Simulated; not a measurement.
# How long does CCSD(T) take for C3H8AlGaS?

C3H8AlGaS has 14 atoms, and is taken here with a charge of +1 and with spin multiplicity 2. A run at the CCSD(T)/def2-TZVPP level (337 basis functions) needed 49 s, on one NVIDIA H100 GPU and 2 threads of an AMD EPYC 7R13 (Zen 3). Every run below took under a minute.

Neighbour distances include: Ga–C 1.95 Å, Al–S 2.20 Å, C–S 1.77 Å, C–C 1.35 to 1.50 Å. Single points, computed with an electronic-structure code. Settings: unrestricted. Hardware for each run: one NVIDIA H100 GPU and 2 threads of an AMD EPYC 7R13 (Zen 3).

| Method | Basis | Energy (hartree) | Correlation energy (hartree) | Wall time | Notes |
| --- | --- | --- | --- | --- | --- |
| PBE-D4 | def2-TZVPP (337 functions) | −2683.58943 | – | 5.5 s |  |
| r²SCAN-D4 | def2-TZVPP (337 functions) | −2684.20875 | – | 5.5 s |  |
| B3LYP-D4 | def2-TZVPP (337 functions) | −2684.46167 | – | 4.2 s |  |
| PBE0-D4 | def2-TZVPP (337 functions) | −2683.69735 | – | 3.6 s |  |
| ωB97M-V | def2-TZVPP (337 functions) | −2684.12825 | – | 6.5 s |  |
| B2PLYP | def2-TZVPP (337 functions) | −2683.61602 | – | 8.1 s | 22 frozen orbitals |
| MP2 | def2-QZVPP (640 functions) | −2682.02595 | −1.23817 | 11 s | 22 frozen orbitals |
| CCSD(T) | def2-TZVPP (337 functions) | −2681.77507 | −1.05171 | 49 s | 22 frozen orbitals |

No ratio to PBE-D4/def2-TZVPP is drawn for the higher levels, because of different settings or searches for a lower state.

The CCSD(T)/def2-TZVPP run was launched with `dft run in.yaml --threads 2 --pin off --events-out ev --progress --plain --max-ram 22528MiB --backend cuda --devices 0, --max-vram 18GiB`.

Times are wall-clock times, each measured once on a shared host, where other jobs can slow it. Other jobs may have used the GPU too. The times of the program are those of a development build of December 2026. Unless noted, its times include a search for a lower state from other starts. Results belong to these settings; their convergence is not shown here.
